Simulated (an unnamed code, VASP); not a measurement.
What r²SCAN cost for K2ZrS3

The system is a crystal of composition K2ZrS3. A relaxation of cell and atoms at the r²SCAN+rVV10 level (6 atoms, 6×6×4 k mesh) took 79 min in VASP, with 1 MPI rank on an Intel Xeon.

Starting cell: 6 atoms, space group P-4m2, edges of 3.827, 3.827 and 8.951 Å, angles of 90°, 21.85 Å³ per atom. Relaxation of cell and atoms, run with VASP 6.6.1. Settings: plane waves to 550 eV with PAW (K_sv, S, Zr_sv); a 6×6×4 k mesh; no spin polarisation. r²SCAN+rVV10 took 79 min with 1 MPI rank on an Intel Xeon. Result: relaxed volume 22.08 Å³/atom, gap 0.03 eV.

The time of r²SCAN+rVV10 includes a first relaxation with PBE, which took 13 min.

Starting cell: 6 atoms, space group P-4m2, edges of 4.340, 4.340 and 9.520 Å, angles of 90°, 29.89 Å³ per atom. Relaxation of cell and atoms, computed with the unnamed code. Further output: fields on a grid. Settings: plane waves to 420 eV with PAW; a 6×6×2 k mesh; no spin polarisation; PBEsol. Result: relaxed volume 21.85 Å³/atom, no gap.

A busy host probably lengthened the run of PBEsol.

Each step of the r²SCAN+rVV10 run was launched with:
    mpirun -np 1 vasp_std > vasp.out

Times are wall-clock times, each measured once on a shared host, where other jobs can slow it. Gaps are read on the k mesh, which can miss the band edges. The results hold for the settings shown, and need not be converged.
